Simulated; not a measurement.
How long does r²SCAN take for MnRuAs?

The system is a crystal of composition MnRuAs. A run at the r²SCAN level (18 atoms, 6×6×5 k mesh) took 31 s, on 4 threads of an AMD EPYC 9R45 (Zen 5).

Cell: 18 atoms, space group P-62m, edges of 6.516, 6.516 and 7.228 Å, angles of 90°, 90° and 120°, 14.76 Å³ per atom. Single points with forces and stress, run with an electronic-structure code. Settings: a 6×6×5 k mesh; no spin polarisation. Each one ran with 4 threads of an AMD EPYC 9R45 (Zen 5).

Method  Basis                         Gap (eV)  Pressure (GPa)  Largest force (eV/Å)  Wall time
PBE     PAW (an earlier set), 420 eV  none      −12.5           0.672                 13 s
r²SCAN  PAW (an earlier set), 500 eV  none      −16.8           0.551                 31 s

No cost ratio is given, since the runs differ in settings. The forces show that the atoms are well away from equilibrium.

The r²SCAN run was launched with:
    dft run input.yaml --threads 4 --pin off --max-ram 10240MiB --backend cpu --events-out ev --progress --plain --runs-dir out

Each time is the wall time of a single run on a host shared with other jobs, which makes it rough. The program was a development build of December 2026, and later builds may differ in speed. Results belong to these settings; their convergence is not shown here.
